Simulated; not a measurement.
# C2H4F3LiSi at 2 levels of theory: results, times and hardware

C2H4F3LiSi has 11 atoms, and is taken here as neutral and with spin multiplicity 1. A run at the r²SCAN-D4/def2-SVP level (117 basis functions) needed 2.9 s, on 2 threads of an Arm Neoverse V1. Every run below took under ten seconds.

Neighbour distances include: Si–F 1.60 to 1.63 Å, Si–C 1.83 Å, Li–Si 2.60 Å, C–C 1.53 Å. Single points, run with an electronic-structure code. Hardware for each run: 2 threads of an Arm Neoverse V1.

| Method | Basis | Energy (hartree) | Wall time | Notes |
| --- | --- | --- | --- | --- |
| r²SCAN-D4 | def2-SVP (117 functions) | −674.75795 | 2.9 s | no search from other starts |
| HF | STO-3G (43 functions) | −664.26536 | 0.24 s |  |

No cost ratio is given, since the runs differ in settings.

The r²SCAN-D4/def2-SVP run was launched with `dft run input.yaml --threads 2 --pin off --max-ram 4350MiB --events-out events.jsonl --progress --plain --runs-dir runs`.

Each time is the wall time of a single run on a host shared with other jobs, which makes it rough. The program was a development build of December 2026, and later builds may differ in speed. Unless noted, its times include a search for a lower state from other starts. The results hold for the settings shown, and need not be converged.
